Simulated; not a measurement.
# How long does CCSD(T) take for P4?

P4 has 4 atoms, and is taken here as neutral and with spin multiplicity 3, which need not be its ground state. A run at the CCSD(T)/def2-TZVPP level (168 basis functions) needed 17 s, on 4 threads of an Arm Neoverse V1, building on an earlier run. Every run below took under a minute.

Neighbour distances: P–P 2.20 to 2.26 Å. Single points, computed with an electronic-structure code. Settings: unrestricted; no search from other starts; started from an earlier run. Each run used 4 threads of an Arm Neoverse V1.

| Method | Basis | Energy (hartree) | Correlation energy (hartree) | Wall time | Notes |
| --- | --- | --- | --- | --- | --- |
| BLYP-D4 | def2-TZVP (148 functions) | −1365.46244 | – | 2.1 s |  |
| PBE-D4 | def2-TZVP (148 functions) | −1364.83928 | – | 2.0 s |  |
| r²SCAN-D4 | def2-TZVP (148 functions) | −1365.34718 | – | 6.0 s |  |
| HF | def2-TZVP (148 functions) | −1362.98369 | – | 2.7 s |  |
| CAM-B3LYP-D4 | def2-TZVP (148 functions) | −1365.45669 | – | 4.6 s |  |
| LC-ωPBE | def2-TZVP (148 functions) | −1364.99151 | – | 3.0 s |  |
| PBE0-D4 | def2-TZVP (148 functions) | −1364.94040 | – | 3.6 s |  |
| MP2 | def2-TZVP (148 functions) | −1363.51477 | −0.53108 | 3.4 s | 20 frozen orbitals |
| RPA@PBE | def2-TZVP (148 functions) | −1363.83151 | −0.90652 | 3.2 s | 20 frozen orbitals |
| CCSD(T) | def2-TZVPP (168 functions) | −1363.59867 | −0.61470 | 17 s | 20 frozen orbitals |

No ratio to PBE-D4/def2-TZVP is drawn for the higher levels, because of different settings or a start from an earlier run.

The CCSD(T)/def2-TZVPP run was launched with `dft run in.yaml --threads 4 --pin off --events-out ev --progress --plain --max-ram 3916MiB`.

Times are wall-clock times, each measured once on a host shared with other jobs, which makes it rough. The program was a development build of December 2026, and later builds may differ in speed. The results hold for the settings shown, and need not be converged.
